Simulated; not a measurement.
# What PBE0 and MP2 cost for C2H3F2Si

C2H3F2Si has 8 atoms, and is taken here with a charge of +1 and with spin multiplicity 1. A run at the MP2/cc-pVTZ level (196 basis functions) took 6.5 s, on 4 threads of an Intel Xeon Platinum 8259CL (Cascade Lake).

Neighbour distances: Si–F 1.64 to 1.65 Å, Si–C 1.88 Å, C–C 1.35 Å, C–H 1.10 Å. Single point, computed with an electronic-structure code. Settings: def2-TZVPD (224 functions). PBE0 took 5.7 s on 2 threads of an Intel Xeon Platinum 8488C (Sapphire Rapids). Result: energy −566.64485 hartree.

Another geometry was used too. Neighbour distances: Si–F 1.60 Å, Si–C 1.85 Å, C–C 1.33 Å, C–H 1.09 Å. Single point with forces, computed with an electronic-structure code. Settings: cc-pVTZ (196 functions). MP2 (no frozen orbitals) took 6.5 s on 4 threads of an Intel Xeon Platinum 8259CL (Cascade Lake). Result: energy −566.20105 hartree, correlation energy −1.03005 hartree.

The MP2/cc-pVTZ run was launched with `dft run in.yaml --threads 4 --pin off --events-out ev --progress --plain --max-ram 10444MiB`.

Times are wall-clock times, each measured once on a shared host, where other jobs can slow it. The times of the program are those of a development build of December 2026. Unless noted, its times include a search for a lower state from other starts. The results hold for the settings shown, and need not be converged.
